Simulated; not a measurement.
# Timings for C5H6BNO2: r²SCAN, CCSD(T) and more

C5H6BNO2 (SMILES N#CC=C1COB(O)C1) has 15 atoms, and is taken here as neutral and with spin multiplicity 1. A run at the CCSD(T)/def2-SVP level (156 basis functions) needed 56 s, on 4 threads of an Arm Neoverse V2.

Neighbour distances include: C–O 1.42 Å, C–N 1.16 Å, B–O 1.35 to 1.37 Å, C–C 1.35 to 1.52 Å. Single points, run with an electronic-structure code. Hardware for each run: 4 threads of an Arm Neoverse V2.

| Method | Basis | Energy (hartree) | Correlation energy (hartree) | Wall time | Notes |
| --- | --- | --- | --- | --- | --- |
| MP2 | def2-TZVPP (363 functions) | −423.48500 | −1.53628 | 12 s | 9 frozen orbitals |
| CCSD(T) | def2-SVP (156 functions) | −422.80658 | −1.34345 | 56 s | 9 frozen orbitals |

No ratio is drawn from the two times, since the runs differ in settings.

Another geometry was used too. Neighbour distances include: C–O 1.41 Å, C–N 1.15 Å, B–O 1.34 to 1.36 Å, C–C 1.34 to 1.51 Å. Single point, computed with an electronic-structure code. Settings: def2-SVP (156 functions); no search from other starts. r²SCAN-D4 took 2.0 s on 4 threads of an Arm Neoverse V2. Result: energy −423.71371 hartree.

The CCSD(T)/def2-SVP run was launched with `dft run input.yaml --threads 4 --pin off --max-ram 7830MiB --events-out events.jsonl --progress --plain --runs-dir runs`.

Times are wall-clock times, each measured once on a shared host, where other jobs can slow it. The program was a development build of December 2026, and later builds may differ in speed. Unless noted, its times include a search for a lower state from other starts. Results belong to these settings; their convergence is not shown here.
